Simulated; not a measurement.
# How long does r²SCAN take for CdI4?

The system is a slab of composition CdI4. A run at the r²SCAN level (5 atoms, 9×9×1 k mesh) needed 57 s, on 1 thread of an AMD EPYC 7B13 (Zen 3). Every run below took under a minute.

Cell: 5 atoms, edges of 4.221, 4.221 and 25.541 Å, angles of 90°, 90° and 120°. Single points with forces, stress and fields on a grid, computed with an electronic-structure code. Settings: a 9×9×1 k mesh; no spin polarisation. Hardware for each run: 1 thread of an AMD EPYC 7B13 (Zen 3).

| Method | Basis | Gap (eV) | Largest force (eV/Å) | Wall time |
| --- | --- | --- | --- | --- |
| PBE | PAW, 420 eV | none | 0.272 | 36 s |
| PBEsol | PAW, 420 eV | none | 0.058 | 30 s |
| r²SCAN | PAW, 500 eV | none | 0.200 | 57 s |

No ratio to PBE is drawn for r²SCAN, since the runs differ in settings.

The r²SCAN run was launched with `dft run input.yaml --threads 1 --pin off --max-ram 3072MiB --backend cpu --events-out ev --progress --plain --runs-dir out`.

Times are wall-clock times, each measured once on a shared host, where other jobs can slow it. The times of the program are those of a development build of December 2026. The results hold for the settings shown, and need not be converged.
